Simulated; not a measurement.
# Timings for Ga63SiO96: r²SCAN and HSE06

The system is a supercell of composition Ga63SiO96 with a charge of +1 per cell. A run at the HSE06 level (160 atoms, 1×1×1 shifted k mesh) needed 2.8 min, on one NVIDIA GB300 GPU and 8 threads of an Arm Neoverse V2.

Cell: 160 atoms, edges of 12.277, 12.189 and 11.621 Å, angles of 90°, 103.7° and 90°, 10.56 Å³ per atom. Single points with forces, populations and analysis of states, computed with an electronic-structure code. Settings: a 1×1×1 shifted k mesh; no spin polarisation; symmetry off. Each one ran with one NVIDIA GB300 GPU and 8 threads of an Arm Neoverse V2.

| Method | Basis | Gap (eV) | Largest force (eV/Å) | Wall time |
| --- | --- | --- | --- | --- |
| r²SCAN | PAW, 500 eV | 3.73 | 0.129 | 12 s |
| HSE06 | PAW, 420 eV | 4.89 | 0.183 | 2.8 min |

No cost ratio is given, since the runs differ in settings.

The HSE06 run was launched with `dft run in.yaml --threads 8 --pin off --max-ram 118750MiB --runs-dir r --events-out ev --progress --plain --backend cuda --devices 0,`.

Each time is the wall time of a single run on a shared host, where other jobs can slow it. Other jobs may have used the GPU too. The times of the program are those of a development build of December 2026. Gaps lie between the cell's highest filled and lowest empty level on the k mesh. Results belong to these settings; their convergence is not shown here.
